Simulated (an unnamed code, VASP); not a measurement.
# Timings for Sr6Hf3Ti3O18: HSE06

The system is an interface cell of composition Sr6Hf3Ti3O18. A run at the HSE06 level (30 atoms, 6×6×1 k mesh) needed 2.8 min in the unnamed code, on 6 threads of an Intel Xeon Platinum 8488C (Sapphire Rapids).

Cell: 30 atoms, edges of 4.106, 4.106 and 23.736 Å, angles of 90°. Single point with fields on a grid, computed with the unnamed code. Settings: plane waves to 420 eV with PAW (an earlier set); a 6×6×1 k mesh; no spin polarisation. HSE06 took 2.8 min on 6 threads of an Intel Xeon Platinum 8488C (Sapphire Rapids). Result: gap 3.22 eV.

The cell is the same as above. Single point with forces and stress, computed with VASP 6.6.1. Settings: plane waves to 520 eV with PAW (Hf_pv, O, Sr_sv, Ti_sv); a 6×6×1 k mesh; no spin polarisation. PBEsol result: gap 1.68 eV, largest force 0.197 eV/Å.

The HSE06 run was launched with `dft run input.yaml --threads 6 --pin off --max-ram 17408MiB --backend cpu --events-out ev --progress --plain --runs-dir out`.

Each time is the wall time of a single run on a shared host, where other jobs can slow it. The times of the unnamed code are those of a development build of December 2026. Gaps lie between the cell's highest filled and lowest empty level on the k mesh. The results hold for the settings shown, and need not be converged.
